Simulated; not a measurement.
# How long does HSE06 take for Al16HO24?

The system is a supercell of composition Al16HO24 with a charge of +1 per cell. A run at the HSE06 level (41 atoms, 1×1×1 shifted k mesh) needed 11 s, on 8 threads of an AMD EPYC 9R45 (Zen 5).

Cell: 41 atoms, edges of 5.181, 10.361 and 10.361 Å, angles of 55.3°, 8.54 Å³ per atom. Single points with forces, computed with an electronic-structure code. Settings: no spin polarisation. Each one ran with 8 threads of an AMD EPYC 9R45 (Zen 5).

| Method | Basis | k mesh | Gap (eV) | Largest force (eV/Å) | Wall time |
| --- | --- | --- | --- | --- | --- |
| LDA | PAW (an earlier set), 420 eV | 1×1×1 shifted | 6.55 | 0.351 | 1.3 s |
| PBE | PAW (an earlier set), 420 eV | 2×2×2 shifted | 6.63 | 0.013 | 2.6 s |
| r²SCAN | PAW (an earlier set), 500 eV | 1×1×1 shifted | 7.50 | 0.459 | 2.2 s |
| HSE06 | PAW (an earlier set), 420 eV | 1×1×1 shifted | 8.56 | 0.578 | 11 s |

At the same numerical settings on the same kind of machine, HSE06 took about 8.3 times as long as LDA. No ratio to LDA is drawn for r²SCAN, since the runs differ in settings. The gap is 2.01 eV wider with HSE06 than with LDA.

Another structure of this composition: 41 atoms, edges of 5.139, 10.279 and 10.279 Å, angles of 55.3°, 8.35 Å³ per atom. Single points with forces, populations and analysis of states, run with an electronic-structure code. Settings: a 1×1×1 shifted k mesh; no spin polarisation; symmetry off. Each one ran with one NVIDIA H100 GPU and 4 threads of an AMD EPYC 7R13 (Zen 3).

| Method | Basis | Gap (eV) | Largest force (eV/Å) | Wall time |
| --- | --- | --- | --- | --- |
| r²SCAN | PAW, 500 eV | 7.77 | 0.704 | 3.1 s |
| HSE06 | PAW, 420 eV | 8.84 | 0.815 | 11 s |

No cost ratio is given, since the runs differ in settings. The forces show that the atoms are well away from equilibrium.

The HSE06 (CPU) run was launched with `dft run input.yaml --threads 8 --pin off --max-ram 18841MiB --backend cpu --events-out ev --progress --plain --runs-dir out`.

Times are wall-clock times, each measured once on a host shared with other jobs, which makes it rough. Other jobs may have used the GPU too. The times of the program are those of a development build of December 2026. Gaps lie between the cell's highest filled and lowest empty level on the k mesh. The 1×1×1 and 2×2×2 meshes are coarse, and a denser one would cost more. Results belong to these settings; their convergence is not shown here.
